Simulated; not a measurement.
CHBrISi at 2 levels of theory: results, times and hardware

CHBrISi (SMILES [SiH]=C(Br)I) has 5 atoms, and is taken here as neutral and with spin multiplicity 2. A run at the r²SCAN-D4/def2-SVP level (95 basis functions) finished in 4.5 s, on 2 threads of an Intel Xeon at 2.7 GHz. Every run below took under ten seconds.

Neighbour distances: C–I 2.15 Å, C–Br 1.92 Å, Si–C 1.86 Å, Si–H 1.48 Å. Single points, run with an electronic-structure code. Settings: unrestricted. Each run used 2 threads of an Intel Xeon at 2.7 GHz.

Method     Basis                    Energy (hartree)  Wall time  Notes
r²SCAN-D4  def2-SVP (95 functions)  −3199.56255       4.5 s      no search from other starts; core potential
HF         STO-3G (60 functions)    −9718.84615       3.9 s

No ratio is drawn from the two times, since the runs differ in settings. ⟨S²⟩ of the unrestricted determinant reaches 0.97, against 0.75 for a pure spin state.

The r²SCAN-D4/def2-SVP run was launched with:
    dft run input.yaml --threads 2 --pin off --max-ram 4350MiB --events-out events.jsonl --progress --plain --runs-dir runs

Times are wall-clock times, each measured once on a host shared with other jobs, which makes it rough. The program was a development build of December 2026, and later builds may differ in speed. Unless noted, its times include a search for a lower state from other starts. Results belong to these settings; their convergence is not shown here.
